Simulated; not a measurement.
# GaSi2HClF: results and run times by method

GaSi2HClF has 6 atoms, and is taken here as neutral and with spin multiplicity 1. A run at the r²SCAN-D4/def2-SVP level (105 basis functions) took 1.3 s, on 2 threads of an Intel Xeon 6975P-C (Granite Rapids).

Neighbour distances include: Ga–Cl 2.72 Å, Ga–Si 2.91 Å, Ga–F 1.83 Å, Si–Cl 2.17 Å. Single points, run with an electronic-structure code. Hardware for each run: 2 threads of an Intel Xeon 6975P-C (Granite Rapids).

| Method | Basis | Energy (hartree) | HOMO–LUMO gap (eV) | Wall time | Notes |
| --- | --- | --- | --- | --- | --- |
| r²SCAN-D4 | def2-SVP (105 functions) | −3063.70004 | 1.21 | 1.3 s | no search from other starts |
| HF | STO-3G (51 functions) | −3025.15270 | – | 0.91 s |  |

No cost ratio is given, since the runs differ in settings.

The r²SCAN-D4/def2-SVP run was launched with `dft run input.yaml --threads 2 --pin off --max-ram 4350MiB --events-out events.jsonl --progress --plain --runs-dir runs`.

Each time is the wall time of a single run on a host shared with other jobs, which makes it rough. The program was a development build of December 2026, and later builds may differ in speed. Unless noted, its times include a search for a lower state from other starts. Results belong to these settings; their convergence is not shown here.
